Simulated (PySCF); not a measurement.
# What PBE and CCSD(T) cost for GaSiNH4F2

GaSiNH4F2 has 9 atoms, and is taken here as neutral and with spin multiplicity 1. A run at the CCSD(T)/def2-TZVP level (202 basis functions) finished in 14 min in PySCF, on 2 threads of an Intel Xeon Platinum 8488C (Sapphire Rapids).

Neighbour distances include: Ga–F 1.74 Å, Ga–N 1.80 Å, Si–N 1.73 Å, Si–H 1.48 to 1.49 Å. Single points, run with PySCF 2.14.0. Settings: density fitting. Hardware for each run: 2 threads of an Intel Xeon Platinum 8488C (Sapphire Rapids).

| Method | Basis | Energy (hartree) | Correlation energy (hartree) | HOMO–LUMO gap (eV) | Dipole (D) | Wall time | Notes |
| --- | --- | --- | --- | --- | --- | --- | --- |
| PBE-D4 | def2-TZVPP (239 functions) | −2470.74537 | – | 4.54 | 2.58 | 22 s |  |
| SVWN5 | def2-TZVPP (239 functions) | −2465.54282 | – | 4.39 | 2.72 | 14 s |  |
| r²SCAN-D4 | def2-TZVPP (239 functions) | −2471.29785 | – | 5.19 | 2.63 | 37 s |  |
| B3LYP-D4 | def2-TZVPP (239 functions) | −2471.52980 | – | 6.29 | 2.70 | 16 s |  |
| PBE0-D4 | def2-TZVPP (239 functions) | −2470.81612 | – | 6.87 | 2.66 | 16 s |  |
| ωB97M-V | def2-TZVPP (239 functions) | −2471.24790 | – | 10.98 | 2.61 | 71 s |  |
| B2PLYP | def2-TZVPP (239 functions) | −2470.81744 | – | – | – | 14 s | 17 frozen orbitals |
| MP2 | def2-TZVPP (239 functions) | −2469.16259 | −1.05862 | – | – | 4.5 s | 17 frozen orbitals |
| CCSD(T) | def2-TZVP (202 functions) | −2469.20159 | −1.09918 | – | – | 14 min | 17 frozen orbitals |

On like hardware and at like settings, ωB97M-V/def2-TZVPP took about 3.3 times as long as PBE-D4/def2-TZVPP, B2PLYP/def2-TZVPP about 0.64 times and MP2/def2-TZVPP about 0.21 times. A ratio under one can come from fewer iterations or a quieter host. No ratio to PBE-D4/def2-TZVPP is drawn for CCSD(T)/def2-TZVP, since the runs differ in settings.

The CCSD(T)/def2-TZVP run was launched with `python input.py`.

Each time is the wall time of a single run on a shared host, where other jobs can slow it. The results hold for the settings shown, and need not be converged.
